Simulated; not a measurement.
C2H5Ga at 2 levels of theory: results, times and hardware

C2H5Ga has 8 atoms, and is taken here with a charge of +1 and with spin multiplicity 2. A run at the B2GP-PLYP/def2-mTZVPP level (99 basis functions) finished in 19 s, on 2 threads of an AMD EPYC 9B14.

Neighbour distances: Ga–C 1.94 Å, C–C 1.56 Å, Ga–H 1.53 Å, C–H 1.09 Å. Single point with forces, run with an electronic-structure code. Settings: 6-31G (55 functions); unrestricted. r²SCAN0-D4 took 2.4 s on 2 threads of an AMD EPYC 9B14. Result: energy −2003.25383 hartree.

Another geometry was used too. Neighbour distances: Ga–C 1.76 to 2.15 Å, C–C 1.69 Å, Ga–H 1.31 Å, C–H 0.71 to 1.19 Å. No bond of normal length joins C2H4Ga and H, which come within 1.59 Å. The geometry need not be a minimum. Single point with forces, run with an electronic-structure code. Settings: def2-mTZVPP (99 functions); unrestricted. B2GP-PLYP (11 frozen orbitals) took 19 s on 2 threads of an AMD EPYC 9B14. Result: energy −2002.71326 hartree.

The B2GP-PLYP/def2-mTZVPP run was launched with:
    dft run in.yaml --threads 2 --pin off --events-out ev --progress --plain --max-ram 4352MiB

Each time is the wall time of a single run on a shared host, where other jobs can slow it. The times of the program are those of a development build of December 2026. Unless noted, its times include a search for a lower state from other starts. The results hold for the settings shown, and need not be converged.
